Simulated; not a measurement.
# What HF and r²SCAN cost for CH2AlKSi

CH2AlKSi (SMILES [K][Al]1[CH2][Si]1) has 6 atoms, and is taken here as neutral and with spin multiplicity 1. A run at the r²SCAN-D4/def2-SVP level (84 basis functions) finished in 0.98 s, on 2 threads of an Intel Xeon Platinum 8581C (Emerald Rapids).

Neighbour distances include: K–Al 3.05 Å, Al–Si 2.39 Å, Si–C 1.99 Å, Al–C 2.01 Å. Single points, computed with an electronic-structure code. Each run used 2 threads of an Intel Xeon Platinum 8581C (Emerald Rapids).
- r²SCAN-D4 (def2-SVP, 84 functions; no search from other starts): 0.98 s; energy −1170.65912 hartree
- HF (STO-3G, 38 functions): 0.16 s; energy −1156.09971 hartree

No cost ratio is given, since the runs differ in settings.

The r²SCAN-D4/def2-SVP run was launched with `dft run input.yaml --threads 2 --pin off --max-ram 4350MiB --events-out events.jsonl --progress --plain --runs-dir runs`.

Each time is the wall time of a single run on a shared host, where other jobs can slow it. The times of the program are those of a development build of December 2026. Unless noted, its times include a search for a lower state from other starts. Results belong to these settings; their convergence is not shown here.
